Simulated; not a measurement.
# Timings for CCl2NSi: PBE, CCSD(T) and more

CCl2NSi has 5 atoms, and is taken here with a charge of −1 and with spin multiplicity 1. A run at the CCSD(T)/def2-SVP level (82 basis functions) needed 4.8 s, on 1 thread of an Arm Neoverse V2. Every run below took under a minute.

Neighbour distances: Si–Cl 2.19 Å, Si–C 1.94 Å, C–N 1.17 Å. Single points, run with an electronic-structure code. Settings: def2-SVP (82 functions). Each one ran with 1 thread of an Arm Neoverse V2.

| Method | Energy (hartree) | Correlation energy (hartree) | Wall time | Notes |
| --- | --- | --- | --- | --- |
| BLYP | −1302.40448 | – | 1.8 s |  |
| PBE | −1301.80801 | – | 2.0 s |  |
| r²SCAN | −1302.30830 | – | 5.1 s |  |
| HF | −1299.93003 | – | 0.81 s |  |
| B3LYP | −1302.48436 | – | 2.7 s |  |
| PBE0-D4 | −1301.91685 | – | 2.4 s |  |
| ωB97M-V | −1302.36680 | – | 11 s |  |
| B2PLYP | −1301.93112 | – | 4.2 s | 17 frozen orbitals |
| MP2 | −1300.55334 | −0.62331 | 1.2 s | 17 frozen orbitals |
| RPA@PBE | −1300.86699 | −0.97799 | 3.0 s | 17 frozen orbitals |
| CCSD(T) | −1300.61052 | −0.68050 | 4.8 s | 17 frozen orbitals |

With matching settings and hardware, B2PLYP took about 2.1 times as long as PBE, MP2 about 0.60 times and RPA@PBE about 1.5 times. A ratio under one can come from fewer iterations or a quieter host. No ratio to PBE is drawn for CCSD(T), since the runs differ in settings. MP2 gives 92 % of the correlation energy of CCSD(T).

The CCSD(T) run was launched with `dft run molecule.yaml --threads 1 --pin off --max-ram 3480MiB --events-out events.jsonl --progress --plain --runs-dir runs`.

Each time is the wall time of a single run on a host shared with other jobs, which makes it rough. The program was a development build of December 2026, and later builds may differ in speed. Unless noted, its times include a search for a lower state from other starts. Results belong to these settings; their convergence is not shown here.
